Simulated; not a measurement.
# CH4SSn at 2 levels of theory: results, times and hardware

CH4SSn has 7 atoms, and is taken here as neutral and with spin multiplicity 1. A run at the r²SCAN-D4/def2-SVP level (78 basis functions) finished in 2.2 s, on 1 thread of an Arm Neoverse V1.

Neighbour distances: Sn–C 2.03 Å, S–H 1.32 to 1.36 Å, C–H 1.09 Å. No bond of normal length joins CH2Sn and H2S, which come within 2.12 Å. Single points, computed with an electronic-structure code. Each run used 1 thread of an Arm Neoverse V1.

| Method | Basis | Energy (hartree) | Wall time | Notes |
| --- | --- | --- | --- | --- |
| r²SCAN-D4 | def2-SVP (78 functions) | −652.79526 | 2.2 s | no search from other starts; core potential |
| HF | STO-3G (45 functions) | −6396.03883 | 0.54 s |  |

No ratio is drawn from the two times, since the runs differ in settings.

The r²SCAN-D4/def2-SVP run was launched with `dft run input.yaml --threads 1 --pin off --max-ram 2610MiB --events-out events.jsonl --progress --plain --runs-dir runs`.

Times are wall-clock times, each measured once on a host shared with other jobs, which makes it rough. The program was a development build of December 2026, and later builds may differ in speed. Unless noted, its times include a search for a lower state from other starts. The results hold for the settings shown, and need not be converged.
